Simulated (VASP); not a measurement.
Be3Rh at 3 levels of theory: results, times and hardware

The system is a crystal of composition Be3Rh. A relaxation of cell and atoms at the r²SCAN level (4 atoms, 11×11×11 k mesh) needed 31 min in VASP, with 1 MPI rank on an Intel Xeon Platinum 8259CL (Cascade Lake).

Starting cell: 4 atoms, space group I4/mmm, edges of 4.296 Å, angles of 135.8°, 135.8° and 64.3°, 9.50 Å³ per atom. Relaxations of cell and atoms, run with VASP 6.6.1. Settings: plane waves to 600 eV with PAW (Be, Rh_pv); no spin polarisation.

Method  k mesh    Relaxed volume (Å³/atom)  Gap (eV)  Wall time  Hardware
LDA     19×19×19  9.15                      none      7.8 min    1 MPI rank, Intel Xeon
PBEsol  11×11×11  9.38                      none      2.6 min    1 MPI rank, Intel Xeon (Emerald Rapids)
r²SCAN  11×11×11  9.50                      none      31 min     1 MPI rank, Intel Xeon Platinum 8259CL (Cascade Lake)

No ratio to LDA is drawn for r²SCAN, since the runs differ in hardware and settings. The cell relaxes to 9.50 Å³ per atom with r²SCAN, against 9.38 with PBEsol. The time of r²SCAN includes a first step with PBE, which took 2.1 min.

Each step of the r²SCAN run was launched with:
    mpirun -np 1 vasp_std > vasp.out

Each time is the wall time of a single run on a shared host, where other jobs can slow it. The results hold for the settings shown, and need not be converged.
